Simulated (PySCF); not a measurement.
What ωB97X-D and PBE0 cost for C5H9Si

C5H9Si (SMILES C#CC[Si+](C)C) has 15 atoms, and is taken here with a charge of +1 and with spin multiplicity 1. An NMR calculation at the PBE0/pcSseg-1 level (154 basis functions) finished in 13 s in PySCF, on 1 thread of an Arm Neoverse V2. Every run below took under a minute.

Neighbour distances: Si–C 1.88 to 1.90 Å, C–C 1.20 to 1.46 Å, C–H 1.05 to 1.10 Å. NMR calculations, computed with PySCF 2.14.0 (with in-house routines). Settings: density fitting. Each run used 1 thread of an Arm Neoverse V2.

Method   Basis                      Mean C shielding (ppm)  Mean H shielding (ppm)  HOMO–LUMO gap (eV)  Wall time
PBE0     pcSseg-1 (154 functions)   142.1                   28.98                   4.03                13 s
ωB97X-D  def2-SVPD (196 functions)  156.1                   29.37                   7.79                23 s

No ratio is drawn from the two times, since the runs differ in settings.

Times are wall-clock times, each measured once on a shared host, where other jobs can slow it. Results belong to these settings; their convergence is not shown here.
